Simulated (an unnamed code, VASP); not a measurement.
# ZrCuBi: results and run times by method

The system is a crystal of composition ZrCuBi. A run at the HSE06 level (6 atoms, 3×3×2 k mesh) finished in 30 min in VASP, with 4 MPI ranks on an Intel Xeon Platinum 8375C (Ice Lake).

Cell: 6 atoms, space group P6_3/mmc, edges of 4.453, 4.453 and 7.744 Å, angles of 90°, 90° and 120°, 22.16 Å³ per atom. Single point with forces and stress, run with VASP 6.6.1. Settings: plane waves to 520 eV with PAW (Bi_d, Cu, Zr_sv); a 3×3×2 k mesh; no spin polarisation. HSE06 took 30 min with 4 MPI ranks on an Intel Xeon Platinum 8375C (Ice Lake). Result: no gap, pressure −6.8 GPa.

The time of HSE06 includes a first step with PBE, which took 34 s.

Starting cell: 6 atoms, space group P6_3/mmc, edges of 4.310, 4.310 and 7.889 Å, angles of 90°, 90° and 120°, 21.15 Å³ per atom. Relaxation of cell and atoms, run with the unnamed code. Further output: DOS, Bader charges, populations and fields on a grid. Settings: plane waves to 420 eV with fully relativistic PAW; a 6×6×3 k mesh; noncollinear spin; started from an earlier run. PBEsol+SOC result: relaxed volume 19.80 Å³/atom, no gap.

Each step of the HSE06 run was launched with `mpirun -np 4 vasp_std > vasp.out`.

Times are wall-clock times, each measured once on a host shared with other jobs, which makes it rough. The 3×3×2 mesh is coarse, and a denser one would cost more. The results hold for the settings shown, and need not be converged.
